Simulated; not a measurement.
# Timings for Hf31CoO63: PBE and r²SCAN

The system is a supercell of composition Hf31CoO63. A run at the r²SCAN level (95 atoms, 1×1×1 k mesh) needed 11 s, on one NVIDIA H100 GPU and 4 threads of an AMD EPYC 7R13 (Zen 3). Every run below took under a minute.

Cell: 95 atoms, edges of 10.589, 11.438 and 10.203 Å, angles of 90°, 90° and 62.4°, 11.53 Å³ per atom. Single points with forces, run with an electronic-structure code. Settings: a 1×1×1 k mesh; spin-polarised; total moment held. Hardware for each run: one NVIDIA H100 GPU and 4 threads of an AMD EPYC 7R13 (Zen 3).

| Method | Basis | Gap (eV) | Largest force (eV/Å) | Net moment (μB) | Wall time | Notes |
| --- | --- | --- | --- | --- | --- | --- |
| PBE | PAW (an earlier set), 420 eV | 1.08 | 0.018 | 1.00 | 4.2 s | started from an earlier run |
| r²SCAN | PAW (an earlier set), 500 eV | 1.90 | – | 1.00 | 11 s |  |

No cost ratio is given, since the runs differ in settings.

Each time is the wall time of a single run on a host shared with other jobs, which makes it rough. Other jobs may have used the GPU too. The program was a development build of December 2026, and later builds may differ in speed. With spin, its times can include a search for a lower state. Gaps lie between the cell's highest filled and lowest empty level on the k mesh. Some runs may not have reached the lowest state. Results belong to these settings; their convergence is not shown here.
